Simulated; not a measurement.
# The cost of calculations on Sn24HSe24

The system is a supercell of composition Sn24HSe24. A run at the HSE06 level (49 atoms, 1×1×1 shifted k mesh) took 66 s, on one NVIDIA H100 GPU and 2 threads of an AMD EPYC 7R13 (Zen 3). Every run below took under five minutes.

Cell: 49 atoms, edges of 11.812, 12.624 and 9.117 Å, angles of 90°, 27.74 Å³ per atom. Single points with forces, computed with an electronic-structure code. Settings: spin-polarised; total moment held. Each run used one NVIDIA H100 GPU and 2 threads of an AMD EPYC 7R13 (Zen 3).
- PBE (plane waves to 420 eV with PAW (an earlier set); 2×2×2 shifted mesh): 8.9 s; gap 0.13 eV, largest force 0.099 eV/Å, net moment 1.00 μB
- r²SCAN (plane waves to 500 eV with PAW (an earlier set); 1×1×1 shifted mesh): 7.2 s; gap 0.38 eV, largest force 0.249 eV/Å, net moment 1.00 μB
- HSE06 (plane waves to 420 eV with PAW (an earlier set); 1×1×1 shifted mesh): 66 s; largest force 0.243 eV/Å

No ratio to PBE is drawn for r²SCAN or HSE06, since the runs differ in settings. At one k point in this cell, the results of HSE06 may be off.

Times are wall-clock times, each measured once on a shared host, where other jobs can slow it. Other jobs may have used the GPU too. The program was a development build of December 2026, and later builds may differ in speed. With spin, its times can include a search for a lower state. Gaps lie between the cell's highest filled and lowest empty level on the k mesh. The results hold for the settings shown, and need not be converged.
